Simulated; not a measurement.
# La16HO24: results and run times by method

The system is a supercell of composition La16HO24. A run at the HSE06 level (41 atoms, 1×1×1 shifted k mesh) finished in 1.7 min, on one NVIDIA H100 GPU and 2 threads of an AMD EPYC 7R13 (Zen 3), building on an earlier run.

Cell: 41 atoms, edges of 7.881, 7.881 and 12.375 Å, angles of 90°, 90° and 120°, 16.23 Å³ per atom. Single points with forces, run with an electronic-structure code. Settings: spin-polarised; total moment held. Each one ran with one NVIDIA H100 GPU and 2 threads of an AMD EPYC 7R13 (Zen 3).
- PBE (plane waves to 420 eV with PAW; 2×2×2 shifted mesh; started from an earlier run; also populations, field gradients and analysis of states): 27 s; gap 0.48 eV, largest force 0.172 eV/Å, net moment 1.00 μB
- r²SCAN (plane waves to 500 eV with PAW; 1×1×1 shifted mesh): 32 s; gap 0.62 eV, largest force 0.482 eV/Å, net moment 1.00 μB
- HSE06 (plane waves to 420 eV with PAW; 1×1×1 shifted mesh; started from an earlier run; also populations, field gradients and analysis of states): 1.7 min; gap 1.12 eV, largest force 0.633 eV/Å, net moment 1.00 μB

No ratio to PBE is drawn for r²SCAN or HSE06, since the runs differ in settings. At one k point in this cell, the results of HSE06 may be off.

Each time is the wall time of a single run on a host shared with other jobs, which makes it rough. Other jobs may have used the GPU too. The times of the program are those of a development build of December 2026. With spin, its times can include a search for a lower state. Gaps lie between the cell's highest filled and lowest empty level on the k mesh. The 1×1×1 mesh is coarse, and a denser one would cost more. Results belong to these settings; their convergence is not shown here.
